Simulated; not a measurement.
C2H5ClSi: results and run times by method

C2H5ClSi has 9 atoms, and is taken here as neutral and with spin multiplicity 1. A run at the CCSD(T)/def2-TZVPP level (216 basis functions) needed 37 s, on 8 threads of an Intel Xeon at 2.5 GHz. Every run below took under a minute.

Neighbour distances include: Si–Cl 2.06 Å, Si–C 1.85 Å, C–C 1.33 Å, Si–H 1.48 Å. The geometry need not be a minimum. Single points, computed with an electronic-structure code. Hardware for each run: 8 threads of an Intel Xeon at 2.5 GHz.

Method     Basis                       Energy (hartree)  Correlation energy (hartree)  HOMO–LUMO gap (eV)  Wall time  Notes
BLYP-D4    def2-TZVPP (216 functions)  −828.95871        –                             –                   3.5 s
PBE-D4     def2-TZVPP (216 functions)  −828.54565        –                             –                   3.1 s
B97M-V     def2-TZVPP (216 functions)  −828.80213        –                             –                   7.5 s
r²SCAN-D4  def2-TZVPP (216 functions)  −828.88602        –                             –                   4.6 s
B3LYP-D4   def2-TZVPP (216 functions)  −829.04605        –                             –                   3.8 s
PBE0-D4    def2-TZVPP (216 functions)  −828.62362        –                             7.52                4.2 s
ωB97M-V    def2-TZVPP (216 functions)  −828.90447        –                             –                   6.5 s
B2PLYP     def2-TZVPP (216 functions)  −828.66724        –                             –                   6.0 s      12 frozen orbitals
MP2        def2-QZVPP (404 functions)  −827.87728        −0.68500                      –                   22 s       12 frozen orbitals
RPA@PBE    def2-TZVPP (216 functions)  −828.21074        −1.09072                      –                   5.0 s      12 frozen orbitals
CCSD(T)    def2-TZVPP (216 functions)  −827.88154        −0.71464                      –                   37 s       12 frozen orbitals

At the same numerical settings on the same kind of machine, B2PLYP/def2-TZVPP took about 0.80 times as long as B97M-V/def2-TZVPP, RPA@PBE/def2-TZVPP about 0.67 times and CCSD(T)/def2-TZVPP about 4.9 times. A ratio under one can come from fewer iterations or a quieter host. No ratio to B97M-V/def2-TZVPP is drawn for B3LYP-D4/def2-TZVPP or MP2/def2-QZVPP, because of different settings or possibly different loads on the hosts.

The CCSD(T)/def2-TZVPP run was launched with:
    dft run in.yaml --threads 8 --pin off --events-out ev --progress --plain --max-ram 19148MiB

Times are wall-clock times, each measured once on a shared host, where other jobs can slow it. The times of the program are those of a development build of December 2026. Unless noted, its times include a search for a lower state from other starts. The results hold for the settings shown, and need not be converged.
